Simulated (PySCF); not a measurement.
# How long does PBE0 take for C8H10Ge?

C8H10Ge (SMILES CC#[C][GeH]1[CH]=CC(C)=[CH]1) has 19 atoms, and is taken here as neutral and with spin multiplicity 1. An NMR calculation at the PBE0/pcSseg-1 level (227 basis functions) finished in 87 s in PySCF, on 1 thread of an Arm Neoverse N1.

Neighbour distances: Ge–C 1.89 to 1.95 Å, C–C 1.22 to 1.50 Å, Ge–H 1.54 Å, C–H 1.09 to 1.10 Å. NMR calculations, run with PySCF 2.14.0 (with in-house routines). Settings: pcSseg-1 (227 functions); density fitting. Hardware for each run: 1 thread of an Arm Neoverse N1.

| Method | Mean C shielding (ppm) | Mean H shielding (ppm) | HOMO–LUMO gap (eV) | Wall time | Notes |
| --- | --- | --- | --- | --- | --- |
| PBE0 | 83.7 | 27.68 | 5.32 | 87 s | also field gradients |
| ωB97X-D | 83.6 | 27.84 | 8.89 | 1.8 min |  |

No cost ratio is given, since the runs differ in settings.

Times are wall-clock times, each measured once on a shared host, where other jobs can slow it. Results belong to these settings; their convergence is not shown here.
